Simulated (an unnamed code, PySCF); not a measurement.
The cost of calculations on C6H14

C6H14 (SMILES CCCCCC) has 20 atoms, and is taken here as neutral and with spin multiplicity 1. A run at the CCSD(T)/def2-TZVPP level (382 basis functions) finished in 7.5 s in the unnamed code, on one NVIDIA H100 GPU and 2 threads of an AMD EPYC 7R13 (Zen 3).

Neighbour distances: C–C 1.52 Å, C–H 1.09 to 1.10 Å. Single points, computed with the unnamed code.

Method     Basis                       Energy (hartree)  Correlation energy (hartree)  HOMO–LUMO gap (eV)  Dipole (D)  Wall time  Hardware                                            Notes
PBE-D4     def2-TZVPP (382 functions)  −236.82672        –                             7.71                0.10        2.2 s      1 × NVIDIA H100 + 2 threads, AMD EPYC 7R13 (Zen 3)  also forces
r²SCAN-D4  def2-TZVPP (382 functions)  −237.01154        –                             8.73                0.09        2.6 s      1 × NVIDIA H100 + 2 threads, AMD EPYC 7R13 (Zen 3)  also forces
HF         3-21G (82 functions)        −234.06629        –                             18.86               –           2.4 s      1 thread, Arm Neoverse V1
B3LYP-D4   def2-TZVPP (382 functions)  −237.20072        –                             9.35                0.10        2.1 s      1 × NVIDIA H100 + 2 threads, AMD EPYC 7R13 (Zen 3)  also forces
PBE0-D4    def2-TZVPP (382 functions)  −236.87678        –                             9.86                –           1.7 s      1 × NVIDIA H100 + 2 threads, AMD EPYC 7R13 (Zen 3)
ωB97X-V    def2-TZVPP (382 functions)  −237.10008        –                             14.11               –           2.5 s      1 × NVIDIA H100 + 2 threads, AMD EPYC 7R13 (Zen 3)
B2PLYP     def2-TZVPP (382 functions)  −236.92614        –                             –                   –           2.2 s      1 × NVIDIA H100 + 2 threads, AMD EPYC 7R13 (Zen 3)  6 frozen orbitals
MP2        def2-QZVPP (762 functions)  −236.59638        −1.13206                      –                   –           4.7 s      1 × NVIDIA H100 + 2 threads, AMD EPYC 7R13 (Zen 3)  6 frozen orbitals
CCSD(T)    def2-TZVPP (382 functions)  −236.63482        −1.18181                      –                   –           7.5 s      1 × NVIDIA H100 + 2 threads, AMD EPYC 7R13 (Zen 3)  6 frozen orbitals

No ratio to PBE-D4/def2-TZVPP is drawn for the higher levels, because of different settings or a GPU on a shared host.

Another geometry was used too. Neighbour distances: C–C 1.52 to 1.53 Å, C–H 1.09 Å. Single points, run with PySCF 2.14.0. Settings: 6-31G* (112 functions). Each run used 1 thread of an Intel Xeon at 2.7 GHz.

Method   Energy (hartree)  Correlation energy (hartree)  HOMO–LUMO gap (eV)  Dipole (D)  Notes
PBE      −236.71341        –                             8.90                0.05
r²SCAN   −236.90445        –                             9.73                0.05
PBE0     −236.77375        –                             11.28               0.06
B2PLYP   −236.74406        –                             –                   –           6 frozen orbitals
CCSD(T)  −236.25066        −0.88824                      –                   –           6 frozen orbitals

The CCSD(T)/def2-TZVPP run was launched with:
    dft run in.yaml --threads 2 --pin off --events-out ev --progress --plain --max-ram 31744MiB --backend cuda --devices 0, --max-vram 18GiB

Each time is the wall time of a single run on a host shared with other jobs, which makes it rough. Other jobs may have used the GPU too. The times of the unnamed code are those of a development build of December 2026. Unless noted, its times include a search for a lower state from other starts. Results belong to these settings; their convergence is not shown here.
